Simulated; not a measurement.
# Timings for CH3FGaN: r²SCAN, CCSD(T) and more

CH3FGaN (SMILES C#[N+][GaH2-][F]) has 7 atoms, and is taken here as neutral and with spin multiplicity 1. A run at the CCSD(T)/def2-SVP level (89 basis functions) needed 19 s, on 2 threads of an AMD EPYC (Zen 3).

Neighbour distances include: Ga–F 1.78 Å, Ga–N 2.19 Å, C–N 1.15 Å, Ga–H 1.56 Å. Single points, computed with an electronic-structure code. Each run used 2 threads of an AMD EPYC (Zen 3).
- PBE0 (def2-TZVPD, 195 functions; also forces): 17 s; energy −2118.98226 hartree, HOMO–LUMO gap 6.41 eV, dipole 6.40 D
- MP2 (def2-TZVPP, 183 functions; 12 frozen orbitals): 12 s; energy −2117.69028 hartree, correlation energy −0.83704 hartree
- CCSD(T) (def2-SVP, 89 functions; 12 frozen orbitals): 19 s; energy −2117.09360 hartree, correlation energy −0.72754 hartree

No ratio to PBE0/def2-TZVPD is drawn for MP2/def2-TZVPP or CCSD(T)/def2-SVP, since the runs differ in settings.

Another geometry was used too. Neighbour distances include: Ga–F 1.75 Å, Ga–N 2.15 Å, C–N 1.14 Å, Ga–H 1.53 Å. Single point, computed with an electronic-structure code. Settings: def2-SVP (89 functions); no search from other starts. r²SCAN-D4 took 4.2 s on 2 threads of an AMD EPYC (Zen 3). Result: energy −2118.85574 hartree.

The CCSD(T)/def2-SVP run was launched with `dft run input.yaml --threads 2 --pin off --max-ram 4350MiB --events-out events.jsonl --progress --plain --runs-dir runs`.

Each time is the wall time of a single run on a shared host, where other jobs can slow it. The program was a development build of December 2026, and later builds may differ in speed. Unless noted, its times include a search for a lower state from other starts. The results hold for the settings shown, and need not be converged.
